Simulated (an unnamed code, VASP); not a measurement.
# BeTe2 at 3 levels of theory: results, times and hardware

The system is a crystal of composition BeTe2. A run at the r²SCAN level (6 atoms, 7×7×7 k mesh) finished in VASP, with 1 MPI rank on an Intel Xeon 6975P-C (Granite Rapids).

Cell: 6 atoms, space group Ibam, edges of 6.470 Å, angles of 138.3°, 78.8° and 116.6°, 26.08 Å³ per atom. Single points, computed with the unnamed code. Settings: plane waves to 420 eV with PAW; a 10×10×10 k mesh; no spin polarisation. Each run used 1 thread of an AMD EPYC 9R45 (Zen 5).
- PBE (started from an earlier run; also analysis of states): 21 s; gap 0.23 eV
- PBEsol (also forces, stress, bands on a path, DOS, Bader charges, populations and fields on a grid): 2.1 min; gap 0.19 eV, pressure −2.1 GPa, largest force 0.062 eV/Å

Another cell: 6 atoms, space group Ibam, edges of 5.565, 5.555 and 6.533 Å, angles of 64.8°, 115.2° and 90°, 26.88 Å³ per atom. Single point with forces, stress and fields on a grid, computed with VASP 6.6.1. Settings: plane waves to 520 eV with PAW (Be, Te); a 7×7×7 k mesh; no spin polarisation; r²SCAN with 1 MPI rank on an Intel Xeon 6975P-C (Granite Rapids). Result: no gap, pressure 8.3 GPa, largest force 2.797 eV/Å.

The forces show that the atoms are well away from equilibrium. r²SCAN includes a first step with PBE.

Each step of the r²SCAN run was launched with `mpirun -np 1 vasp_std > vasp.out`.

Each time is the wall time of a single run on a shared host, where other jobs can slow it. The times of the unnamed code are those of a development build of December 2026. Gaps are read on the k mesh, which can miss the band edges. The results hold for the settings shown, and need not be converged.
